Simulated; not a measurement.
# Timings for C4H6FNSi: HF and r²SCAN

C4H6FNSi (SMILES NC1=C[SiH2]C(F)=C1) has 13 atoms, and is taken here as neutral and with spin multiplicity 1. A run at the r²SCAN-D4/def2-SVP level (132 basis functions) finished in 2.6 s, on 2 threads of an Intel Xeon Platinum 8375C (Ice Lake). Every run below took under ten seconds.

Neighbour distances include: Si–C 1.86 to 1.91 Å, C–F 1.35 Å, C–N 1.37 Å, C–C 1.33 to 1.46 Å. Single points, computed with an electronic-structure code. Each one ran with 2 threads of an Intel Xeon Platinum 8375C (Ice Lake).
- r²SCAN-D4 (def2-SVP, 132 functions; no search from other starts): 2.6 s; energy −599.56873 hartree, HOMO–LUMO gap 3.16 eV
- HF (STO-3G, 45 functions): 0.45 s; energy −590.43837 hartree

No ratio is drawn from the two times, since the runs differ in settings.

The r²SCAN-D4/def2-SVP run was launched with `dft run input.yaml --threads 2 --pin off --max-ram 5220MiB --events-out events.jsonl --progress --plain --runs-dir runs`.

Each time is the wall time of a single run on a host shared with other jobs, which makes it rough. The times of the program are those of a development build of December 2026. Unless noted, its times include a search for a lower state from other starts. Results belong to these settings; their convergence is not shown here.
